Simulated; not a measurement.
# CHOSi at 13 levels of theory: results, times and hardware

CHOSi has 4 atoms, and is taken here with a charge of +1 and with spin multiplicity 3, which need not be its ground state. A run at the CCSD(T)/def2-QZVPP level (214 basis functions) took 1.7 min, on 4 threads of an Arm Neoverse N1. Every run below took under five minutes.

Neighbour distances: Si–O 1.63 Å, C–O 1.29 Å, C–H 1.12 Å. Single points, computed with an electronic-structure code.

| Method | Basis | Energy (hartree) | Correlation energy (hartree) | Wall time | Hardware | Notes |
| --- | --- | --- | --- | --- | --- | --- |
| BLYP | cc-pVDZ (51 functions) | −402.98180 | – | 2.6 s | 1 thread, Intel Xeon Platinum 8259CL (Cascade Lake) | unrestricted |
| PBE | cc-pVDZ (51 functions) | −402.71919 | – | 2.4 s | 1 thread, Intel Xeon Platinum 8259CL (Cascade Lake) | unrestricted |
| r²SCAN | cc-pVDZ (51 functions) | −402.90519 | – | 3.2 s | 1 thread, Intel Xeon Platinum 8259CL (Cascade Lake) | unrestricted |
| HF | cc-pVDZ (51 functions) | −401.86530 | – | 1.1 s | 1 thread, Intel Xeon Platinum 8259CL (Cascade Lake) | unrestricted |
| B3LYP | cc-pVDZ (51 functions) | −403.00785 | – | 1.8 s | 1 thread, Intel Xeon Platinum 8259CL (Cascade Lake) | unrestricted |
| PBE0 | cc-pVDZ (51 functions) | −402.73772 | – | 1.9 s | 1 thread, Intel Xeon Platinum 8259CL (Cascade Lake) | unrestricted |
| ωB97M-V | cc-pVDZ (51 functions) | −402.93568 | – | 7.0 s | 1 thread, Intel Xeon Platinum 8259CL (Cascade Lake) | unrestricted |
| PBE-QIDH | cc-pVDZ (51 functions) | −402.59131 | – | 3.7 s | 1 thread, Intel Xeon Platinum 8259CL (Cascade Lake) | 7 frozen orbitals; unrestricted |
| MP2 | 6-31G (33 functions) | −401.99345 | −0.21162 | 0.57 s | 1 thread, Intel Xeon Platinum 8259CL (Cascade Lake) | 7 frozen orbitals; unrestricted; no search from other starts |
| RPA@PBE | cc-pVDZ (51 functions) | −402.39464 | −0.57034 | 4.5 s | 1 thread, Intel Xeon Platinum 8259CL (Cascade Lake) | 7 frozen orbitals; unrestricted |
| FIC-NEVPT4(SD)(4,5) | STO-3G (20 functions) | −397.28458 | – | 1.8 s | 1 thread, Intel Xeon Platinum 8259CL (Cascade Lake) | frozen core; restricted open-shell; density fitting |
| CCSD(T) | cc-pVDZ (51 functions) | −402.23747 | −0.37217 | 6.5 s | 1 thread, Intel Xeon Platinum 8259CL (Cascade Lake) | 7 frozen orbitals; unrestricted |
| CCSD(T) | def2-TZVPP (118 functions) | −402.37265 | −0.45322 | 21 s | 1 × NVIDIA H100 + 2 threads, AMD EPYC 7R13 (Zen 3) | 7 frozen orbitals; unrestricted |
| CCSD(T) | def2-QZVPP (214 functions) | −402.41493 | −0.48177 | 1.7 min | 4 threads, Arm Neoverse N1 | 7 frozen orbitals; unrestricted |
| CCSDT(Q) | cc-pVDZ (51 functions) | −402.24078 | −0.37547 | 77 s | 1 thread, Intel Xeon Platinum 8259CL (Cascade Lake) | 7 frozen orbitals; unrestricted |

No ratio to PBE/cc-pVDZ is drawn for the higher levels, because of different hardware or settings or searches for a lower state. CCSDT(Q)/cc-pVDZ lies 3.31 millihartree below CCSD(T)/cc-pVDZ. The T1 diagnostic reaches 0.046, so coupled cluster is less dependable here than usual. A busy host probably lengthened the run of CCSD(T)/def2-TZVPP.

The CCSD(T)/def2-QZVPP run was launched with `dft run in.yaml --threads 4 --pin off --events-out ev --progress --plain --max-ram 9574MiB`.

Times are wall-clock times, each measured once on a shared host, where other jobs can slow it. Other jobs may have used the GPU too. The times of the program are those of a development build of December 2026. Unless noted, its times include a search for a lower state from other starts. Results belong to these settings; their convergence is not shown here.
